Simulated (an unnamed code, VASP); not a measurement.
CrHgF6 at 2 levels of theory: results, times and hardware

The system is a slab of composition CrHgF6. A run at the r²SCAN level (8 atoms, 4×4×1 shifted k mesh) took 98 min in VASP, with 1 MPI rank on an Intel Xeon (Emerald Rapids).

Starting cell: 8 atoms, edges of 5.062, 5.061 and 20.689 Å, angles of 90°, 90° and 120°. Relaxation of the atoms, computed with the unnamed code. Further output: DOS, populations and fields on a grid. Settings: plane waves to 420 eV with PAW; a 4×4×1 k mesh; spin-polarised; started from an earlier run; LDA on 2 threads of an AMD EPYC 9R45 (Zen 5). Result: no gap, net moment 2.00 μB.

Another structure of this composition: 8 atoms, edges of 5.642, 5.321 and 13.526 Å, angles of 90°, 90° and 117°. Single point with forces, stress and populations, computed with VASP 6.6.1. Settings: plane waves to 580 eV with PAW (Cr_pv, F, Hg); a 4×4×1 shifted k mesh; spin-polarised. r²SCAN took 98 min with 1 MPI rank on an Intel Xeon (Emerald Rapids). Result: gap 0.28 eV, largest force 3.928 eV/Å, net moment 2.00 μB.

The forces show that the atoms are well away from equilibrium. The time of r²SCAN includes a first step with PBE, which took 12 min.

Each step of the r²SCAN run was launched with:
    mpirun -np 1 vasp_std > vasp.out

Each time is the wall time of a single run on a host shared with other jobs, which makes it rough. The unnamed code was a development build of December 2026. Gaps lie between the cell's highest filled and lowest empty level on the k mesh. Results belong to these settings; their convergence is not shown here.
